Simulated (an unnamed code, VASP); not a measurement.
# What PBEsol and HSE06 cost for B12N11Br

The system is a supercell of composition B12N11Br with a charge of +2 per cell. A run at the HSE06 level (24 atoms, 1×1×1 shifted k mesh) finished in 2.5 min in VASP, with 1 MPI rank on an Intel Xeon Platinum 8481C (Sapphire Rapids).

Cell: 24 atoms, edges of 5.099, 5.099 and 7.649 Å, angles of 60°, 5.86 Å³ per atom. Single points with forces and stress, run with VASP 6.6.1. Settings: a 1×1×1 shifted k mesh; no spin polarisation; symmetry off.

| Method | Basis | Largest force (eV/Å) | Wall time | Hardware | Notes |
| --- | --- | --- | --- | --- | --- |
| PBEsol | PAW (B, Br, N), 520 eV | 0.033 | 51 s | 1 MPI rank, Intel Xeon (Emerald Rapids) |  |
| r²SCAN | PAW (B, Br, N), 580 eV | 0.243 | 1.8 min | 1 MPI rank, Intel Xeon Platinum 8481C (Sapphire Rapids) |  |
| HSE06 | PAW (B, Br, N), 520 eV | 0.208 | 2.5 min | 1 MPI rank, Intel Xeon Platinum 8481C (Sapphire Rapids) | PRECFOCK = Fast |

No ratio to PBEsol is drawn for r²SCAN or HSE06, since the runs differ in hardware or settings. The times of r²SCAN and HSE06 include a first step with PBE, which took 27 s and 30 s. A busy host probably lengthened the run of PBEsol.

The cell is the same as above. Single points with forces, populations and analysis of states, computed with the unnamed code. Settings: a 1×1×1 shifted k mesh; no spin polarisation; symmetry off.

| Method | Basis | Gap (eV) | Largest force (eV/Å) | Hardware |
| --- | --- | --- | --- | --- |
| r²SCAN | PAW, 500 eV | 5.09 | 0.227 | 4 threads, AMD EPYC 7R13 (Zen 3) |
| HSE06 | PAW, 420 eV | 6.06 | 0.169 | 1 × NVIDIA H100 + 4 threads, AMD EPYC 7R13 (Zen 3) |

At one k point in this cell, the results of HSE06 may be off.

Each step of the HSE06 (VASP) run was launched with `mpirun -np 1 vasp_std > vasp.out`.

Times are wall-clock times, each measured once on a shared host, where other jobs can slow it. Gaps lie between the cell's highest filled and lowest empty level on the k mesh. The 1×1×1 mesh is coarse, and a denser one would cost more. The results hold for the settings shown, and need not be converged.
